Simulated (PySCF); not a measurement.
# Timings for C2H3FSn: r²SCAN, B2PLYP and more

C2H3FSn has 7 atoms, and is taken here with a charge of +1 and with spin multiplicity 2. A run at the B2PLYP/def2-SVP level (83 basis functions) needed 44 s in PySCF, on 1 thread of an Arm Neoverse V2. Every run below took under five minutes.

Neighbour distances include: Sn–F 1.92 Å, Sn–C 2.07 Å, C–C 1.21 Å, Sn–H 1.70 Å. Single points, computed with PySCF 2.14.0. Settings: unrestricted. Each run used 1 thread of an Arm Neoverse V2.

| Method | Basis | Energy (hartree) | Wall time | Notes |
| --- | --- | --- | --- | --- |
| M06-L | def2-SVP (83 functions) | −391.70092 | 1.7 min | core potential |
| r²SCAN | def2-SVP (83 functions) | −391.54829 | 98 s | core potential |
| HF | 3-21G (64 functions) | −6171.83949 | 1.2 s |  |
| B3LYP | def2-SVP (83 functions) | −391.63009 | 48 s | core potential |
| PBE0 | def2-SVP (83 functions) | −391.36374 | 45 s | core potential |
| ωB97X | def2-SVP (83 functions) | −391.54394 | 50 s | core potential |
| B2PLYP | def2-SVP (83 functions) | −391.11555 | 44 s | 7 frozen orbitals; core potential |

On like hardware and at like settings, PBE0/def2-SVP took about 0.44 times as long as M06-L/def2-SVP, and B2PLYP/def2-SVP about 0.43 times. A ratio under one can come from fewer iterations or a quieter host.

The B2PLYP/def2-SVP run was launched with `OMP_NUM_THREADS=1 python job.py`.

Each time is the wall time of a single run on a host shared with other jobs, which makes it rough. Results belong to these settings; their convergence is not shown here.
